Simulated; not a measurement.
# C4H3F3 at 11 levels of theory: results, times and hardware

C4H3F3 (SMILES C=C(F)C=C(F)F) has 10 atoms, and is taken here as neutral and with spin multiplicity 1. A run at the CCSD(T)/def2-TZVPP level (259 basis functions) took 5.5 min, on 4 threads of an Arm Neoverse V1. Every run below took under ten minutes.

Neighbour distances: C–F 1.30 to 1.34 Å, C–C 1.33 to 1.44 Å, C–H 1.08 Å. Single points, run with an electronic-structure code. Each one ran with 4 threads of an Arm Neoverse V1.

| Method | Basis | Energy (hartree) | Correlation energy (hartree) | HOMO–LUMO gap (eV) | Dipole (D) | Wall time | Notes |
| --- | --- | --- | --- | --- | --- | --- | --- |
| LDA | def2-TZVPP (259 functions) | −450.59640 | – | 3.97 | – | 1.9 s |  |
| revPBE-D4 | def2-TZVPP (259 functions) | −453.78183 | – | 4.04 | – | 2.1 s |  |
| B97M-V | def2-TZVPP (259 functions) | −453.80021 | – | 4.49 | – | 9.5 s |  |
| r²SCAN-D4 | def2-TZVPP (259 functions) | −453.69165 | – | 4.37 | 1.62 | 5.0 s | also forces |
| HSE06-D4 | def2-TZVPP (259 functions) | −453.41590 | – | 5.27 | – | 3.5 s |  |
| PBE0-D4 | def2-TZVPP (259 functions) | −453.43639 | – | 6.04 | – | 3.2 s |  |
| ωB97X-V | def2-TZVPP (259 functions) | −453.75139 | – | 10.42 | – | 8.0 s |  |
| PBE-QIDH | def2-TZVPP (259 functions) | −453.36239 | – | – | – | 7.5 s | 7 frozen orbitals |
| MP2 | def2-QZVPP (489 functions) | −453.16585 | −1.47585 | – | – | 29 s | 7 frozen orbitals |
| RPA@PBE | def2-TZVPP (259 functions) | −453.68247 | −2.09518 | – | – | 7.0 s | 7 frozen orbitals |
| CCSD(T) | def2-TZVPP (259 functions) | −453.10929 | −1.43872 | – | – | 5.5 min | 7 frozen orbitals |

At the same numerical settings on the same kind of machine, PBE-QIDH/def2-TZVPP took about 4.0 times as long as LDA/def2-TZVPP, RPA@PBE/def2-TZVPP about 3.7 times and CCSD(T)/def2-TZVPP about 180 times. No ratio to LDA/def2-TZVPP is drawn for r²SCAN-D4/def2-TZVPP or MP2/def2-QZVPP, since the runs differ in settings.

The CCSD(T)/def2-TZVPP run was launched with `dft run in.yaml --threads 4 --pin off --events-out ev --progress --plain --max-ram 10444MiB`.

Each time is the wall time of a single run on a shared host, where other jobs can slow it. The program was a development build of December 2026, and later builds may differ in speed. Unless noted, its times include a search for a lower state from other starts. The results hold for the settings shown, and need not be converged.
